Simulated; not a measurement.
BSi3NH9Cl: results and run times by method

BSi3NH9Cl (SMILES BN([SiH2][SiH3])[SiH2]Cl) has 15 atoms, and is taken here as neutral and with spin multiplicity 1. A run at the CCSD(T)/def2-TZVPP level (356 basis functions) needed 2.2 min, on one NVIDIA H100 GPU and 2 threads of an AMD EPYC 7R13 (Zen 3). Every run below took under five minutes.

Neighbour distances include: Si–Cl 2.06 Å, Si–Si 2.34 Å, Si–N 1.73 to 1.77 Å, B–N 1.41 Å. Single points, run with an electronic-structure code. Hardware for each run: one NVIDIA H100 GPU and 2 threads of an AMD EPYC 7R13 (Zen 3).

Method     Basis                       Energy (hartree)  Correlation energy (hartree)  HOMO–LUMO gap (eV)  Dipole (D)  Wall time  Notes
PBE-D4     def2-TZVPP (356 functions)  −1413.12600       –                             5.12                0.87        7.5 s      also forces
r²SCAN-D4  def2-TZVPP (356 functions)  −1413.72382       –                             5.69                0.91        8.5 s      also forces
B3LYP-D4   def2-TZVPP (356 functions)  −1413.99871       –                             6.78                0.94        10 s       also forces
PBE0-D4    def2-TZVPP (356 functions)  −1413.26896       –                             7.18                –           12 s
ωB97X-V    def2-TZVPP (356 functions)  −1413.65914       –                             11.55               –           12 s
B2PLYP     def2-TZVPP (356 functions)  −1413.31387       –                             –                   –           8.5 s      22 frozen orbitals
MP2        def2-QZVPP (664 functions)  −1411.86368       −0.94040                      –                   –           14 s       22 frozen orbitals
CCSD(T)    def2-TZVPP (356 functions)  −1411.87471       −0.99563                      –                   –           2.2 min    22 frozen orbitals

No ratio to PBE-D4/def2-TZVPP is drawn for the higher levels, because of different settings or a GPU on a shared host.

Another geometry was used too. Neighbour distances include: Si–Cl 2.05 Å, Si–Si 2.35 Å, Si–N 1.74 to 1.77 Å, B–N 1.41 Å. Single points, run with an electronic-structure code. Settings: def2-TZVPP (356 functions). Hardware for each run: 4 threads of an AMD EPYC 9R45 (Zen 5).

Method   Energy (hartree)  Correlation energy (hartree)  HOMO–LUMO gap (eV)  Wall time  Notes
BLYP-D4  −1413.85059       –                             5.20                1.6 s
RPA@PBE  −1412.36636       −1.57456                      –                   3.8 s      22 frozen orbitals

With matching settings and hardware, RPA@PBE took about 2.3 times as long as BLYP-D4.

The CCSD(T)/def2-TZVPP run was launched with:
    dft run in.yaml --threads 2 --pin off --events-out ev --progress --plain --max-ram 32768MiB --backend cuda --devices 0, --max-vram 18GiB

Times are wall-clock times, each measured once on a host shared with other jobs, which makes it rough. Other jobs may have used the GPU too. The program was a development build of December 2026, and later builds may differ in speed. Unless noted, its times include a search for a lower state from other starts. The results hold for the settings shown, and need not be converged.
